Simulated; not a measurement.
# B63N64H: results and run times by method

The system is a supercell of composition B63N64H with a charge of −2 per cell. A run at the HSE06 level (128 atoms, 1×1×1 shifted k mesh) needed 19 s, on one NVIDIA H100 GPU and 4 threads of an AMD EPYC 7R13 (Zen 3), building on an earlier run. Every run below took under a minute.

Cell: 128 atoms, edges of 9.953, 9.953 and 12.991 Å, angles of 90°, 90° and 120°, 8.71 Å³ per atom. Single points with forces, computed with an electronic-structure code. Settings: a 1×1×1 shifted k mesh; no spin polarisation. Hardware for each run: one NVIDIA H100 GPU and 4 threads of an AMD EPYC 7R13 (Zen 3).

| Method | Basis | Gap (eV) | Largest force (eV/Å) | Wall time | Notes |
| --- | --- | --- | --- | --- | --- |
| PBE | PAW (an earlier set), 420 eV | 2.48 | 0.020 | 1.9 s | started from an earlier run |
| r²SCAN | PAW (an earlier set), 500 eV | 3.01 | 0.252 | 2.4 s |  |
| HSE06 | PAW (an earlier set), 420 eV | 3.88 | 0.375 | 19 s | started from an earlier run; also populations and analysis of states |

No ratio to PBE is drawn for r²SCAN or HSE06, since the runs differ in settings. The gap is 1.40 eV wider with HSE06 than with PBE.

Each time is the wall time of a single run on a host shared with other jobs, which makes it rough. Other jobs may have used the GPU too. The times of the program are those of a development build of December 2026. Gaps lie between the cell's highest filled and lowest empty level on the k mesh. The 1×1×1 mesh is coarse, and a denser one would cost more. The results hold for the settings shown, and need not be converged.
